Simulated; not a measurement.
# ZnH3O: results and run times by method

ZnH3O has 5 atoms, and is taken here with a charge of +1 and with spin multiplicity 1. A run at the CCSD(T)/def2-TZVPP level (137 basis functions) finished in 14 s, on 2 threads of an Arm Neoverse V1.

Neighbour distances: Zn–O 1.73 Å, Zn–H 1.85 Å, O–H 0.97 Å. Single points, run with an electronic-structure code. Settings: def2-TZVPP (137 functions). Each one ran with 2 threads of an Arm Neoverse V1.

| Method | Energy (hartree) | Correlation energy (hartree) | HOMO–LUMO gap (eV) | Wall time | Notes |
| --- | --- | --- | --- | --- | --- |
| PBE-D4 | −1855.77345 | – | – | 1.2 s |  |
| r²SCAN-D4 | −1856.06945 | – | – | 2.4 s |  |
| B3LYP-D4 | −1856.17824 | – | – | 1.6 s |  |
| PBE0-D4 | −1855.78978 | – | 5.77 | 1.6 s |  |
| ωB97M-V | −1855.99124 | – | – | 6.0 s |  |
| CCSD(T) | −1854.87546 | −0.74337 | – | 14 s | 10 frozen orbitals |

At the same numerical settings on the same kind of machine, r²SCAN-D4 took about 2.0 times as long as PBE-D4, ωB97M-V about 5.0 times and CCSD(T) about 11 times.

The CCSD(T) run was launched with `dft run in.yaml --threads 2 --pin off --events-out ev --progress --plain --max-ram 4352MiB`.

Times are wall-clock times, each measured once on a shared host, where other jobs can slow it. The times of the program are those of a development build of December 2026. Unless noted, its times include a search for a lower state from other starts. The results hold for the settings shown, and need not be converged.
